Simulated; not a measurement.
How long does CCSD(T) take for GaSiH5O3?

GaSiH5O3 has 10 atoms, and is taken here as neutral and with spin multiplicity 1. A run at the CCSD(T)/def2-SVP level (117 basis functions) took 8.7 s, on 2 threads of an Intel Xeon 6975P-C (Granite Rapids). Every run below took under ten seconds.

Neighbour distances include: Ga–Si 2.74 Å, Ga–O 1.79 to 2.22 Å, Si–O 1.63 to 1.73 Å, Ga–H 1.55 Å. Single points, run with an electronic-structure code. Hardware for each run: 2 threads of an Intel Xeon 6975P-C (Granite Rapids).

Method   Basis                       Energy (hartree)  Correlation energy (hartree)  Wall time  Notes
MP2      def2-TZVPP (253 functions)  −2441.03637       −1.07432                      4.5 s      17 frozen orbitals
CCSD(T)  def2-SVP (117 functions)    −2440.22705       −0.91556                      8.7 s      17 frozen orbitals

No cost ratio is given, since the runs differ in settings.

Another geometry was used too. Neighbour distances include: Ga–Si 2.71 Å, Ga–O 1.72 to 2.19 Å, Si–O 1.59 to 1.71 Å, Ga–H 1.50 Å. Single point, computed with an electronic-structure code. Settings: def2-SVP (117 functions); no search from other starts. r²SCAN-D4 took 1.2 s on 2 threads of an Intel Xeon 6975P-C (Granite Rapids). Result: energy −2442.50076 hartree, HOMO–LUMO gap 6.79 eV.

The CCSD(T)/def2-SVP run was launched with:
    dft run input.yaml --threads 2 --pin off --max-ram 5220MiB --events-out events.jsonl --progress --plain --runs-dir runs

Each time is the wall time of a single run on a shared host, where other jobs can slow it. The program was a development build of December 2026, and later builds may differ in speed. Unless noted, its times include a search for a lower state from other starts. Results belong to these settings; their convergence is not shown here.
